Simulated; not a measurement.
# C2H3F2Sn at 2 levels of theory: results, times and hardware

C2H3F2Sn has 8 atoms, and is taken here with a charge of +1 and with spin multiplicity 1. A run at the r²SCAN-D4/def2-SVP level (97 basis functions) took 4.8 s, on 1 thread of an Intel Xeon at 2.5 GHz (Skylake/Cascade Lake). Every run below took under ten seconds.

Neighbour distances: Sn–F 2.02 Å, C–F 1.31 Å, C–C 1.44 Å, C–H 1.09 to 1.11 Å. No bond of normal length joins C2H3F and SnF, which come within 2.71 Å. Single points, run with an electronic-structure code. Hardware for each run: 1 thread of an Intel Xeon at 2.5 GHz (Skylake/Cascade Lake).

| Method | Basis | Energy (hartree) | HOMO–LUMO gap (eV) | Wall time | Notes |
| --- | --- | --- | --- | --- | --- |
| r²SCAN-D4 | def2-SVP (97 functions) | −491.41241 | 2.48 | 4.8 s | no search from other starts; core potential |
| HF | STO-3G (50 functions) | −6235.65387 | – | 1.8 s |  |

No ratio is drawn from the two times, since the runs differ in settings.

The r²SCAN-D4/def2-SVP run was launched with `dft run input.yaml --threads 1 --pin off --max-ram 2610MiB --events-out events.jsonl --progress --plain --runs-dir runs`.

Each time is the wall time of a single run on a host shared with other jobs, which makes it rough. The program was a development build of December 2026, and later builds may differ in speed. Unless noted, its times include a search for a lower state from other starts. Results belong to these settings; their convergence is not shown here.
